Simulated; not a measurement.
# What PBE and CCSD(T) cost for BSiH3O2

BSiH3O2 has 7 atoms, and is taken here as neutral and with spin multiplicity 1. A run at the CCSD(T)/def2-TZVPP level (177 basis functions) finished in 23 s, on 2 threads of an Intel Xeon 6975P-C (Granite Rapids). Every run below took under a minute.

Neighbour distances: Si–O 1.53 to 1.99 Å, B–Si 1.95 Å, O–H 0.97 Å, B–H 1.20 Å. Single points, run with an electronic-structure code. Settings: def2-TZVPP (177 functions). Hardware for each run: 2 threads of an Intel Xeon 6975P-C (Granite Rapids).
- PBE-D4: 1.4 s; energy −466.24031 hartree
- r²SCAN-D4: 2.5 s; energy −466.46188 hartree
- B3LYP-D4: 1.4 s; energy −466.61353 hartree
- PBE0-D4: 1.8 s; energy −466.25882 hartree, HOMO–LUMO gap 2.63 eV
- ωB97M-V: 4.3 s; energy −466.50022 hartree
- CCSD(T) (8 frozen orbitals): 23 s; energy −465.81083 hartree, correlation energy −0.75278 hartree

With matching settings and hardware, r²SCAN-D4 took about 1.7 times as long as PBE-D4, ωB97M-V about 2.9 times and CCSD(T) about 16 times.

The CCSD(T) run was launched with `dft run in.yaml --threads 2 --pin off --events-out ev --progress --plain --max-ram 4352MiB`.

Times are wall-clock times, each measured once on a shared host, where other jobs can slow it. The times of the program are those of a development build of December 2026. Unless noted, its times include a search for a lower state from other starts. Results belong to these settings; their convergence is not shown here.
